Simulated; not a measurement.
What HF and r²SCAN cost for CH7N3O

CH7N3O (SMILES N=C(N)N.O) has 12 atoms, and is taken here as neutral and with spin multiplicity 1. A run at the r²SCAN-D4/def2-SVP level (105 basis functions) needed 1.8 s, on 2 threads of an Arm Neoverse V1. Every run below took under ten seconds.

Neighbour distances: C–N 1.28 to 1.38 Å, O–H 0.96 to 0.98 Å, N–H 1.01 Å. No bond of normal length joins CH5N3 and H2O, which come within 1.79 Å. Single points, computed with an electronic-structure code. Hardware for each run: 2 threads of an Arm Neoverse V1.

Method     Basis                     Energy (hartree)  Wall time  Notes
r²SCAN-D4  def2-SVP (105 functions)  −281.44758        1.8 s      no search from other starts
HF         STO-3G (32 functions)     −276.44993        0.14 s

No ratio is drawn from the two times, since the runs differ in settings.

The r²SCAN-D4/def2-SVP run was launched with:
    dft run input.yaml --threads 2 --pin off --max-ram 4350MiB --events-out events.jsonl --progress --plain --runs-dir runs

Times are wall-clock times, each measured once on a host shared with other jobs, which makes it rough. The times of the program are those of a development build of December 2026. Unless noted, its times include a search for a lower state from other starts. The results hold for the settings shown, and need not be converged.
